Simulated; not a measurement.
# The cost of calculations on AlSiNH3

AlSiNH3 has 6 atoms, and is taken here with a charge of +1 and with spin multiplicity 1. A run at the CCSD(T)/def2-TZVPP level (157 basis functions) finished in 14 s, on 2 threads of an Arm Neoverse V2.

Neighbour distances: Si–N 1.53 Å, Al–N 1.86 Å, Si–H 1.48 Å, Al–H 1.56 Å. The geometry need not be a minimum. Single points, run with an electronic-structure code. Settings: def2-TZVPP (157 functions). Each one ran with 2 threads of an Arm Neoverse V2.

| Method | Energy (hartree) | Correlation energy (hartree) | HOMO–LUMO gap (eV) | Wall time | Notes |
| --- | --- | --- | --- | --- | --- |
| PBE-D4 | −587.82768 | – | – | 1.4 s |  |
| r²SCAN-D4 | −588.09027 | – | – | 3.2 s |  |
| B3LYP-D4 | −588.23065 | – | – | 1.9 s |  |
| PBE0-D4 | −587.87050 | – | 4.53 | 1.8 s |  |
| ωB97M-V | −588.11936 | – | – | 6.5 s |  |
| CCSD(T) | −587.19071 | −0.42120 | – | 14 s | 11 frozen orbitals |

On like hardware and at like settings, r²SCAN-D4 took about 2.2 times as long as PBE-D4, ωB97M-V about 4.5 times and CCSD(T) about 9.3 times.

The CCSD(T) run was launched with `dft run in.yaml --threads 2 --pin off --events-out ev --progress --plain --max-ram 4352MiB`.

Each time is the wall time of a single run on a host shared with other jobs, which makes it rough. The times of the program are those of a development build of December 2026. Unless noted, its times include a search for a lower state from other starts. Results belong to these settings; their convergence is not shown here.
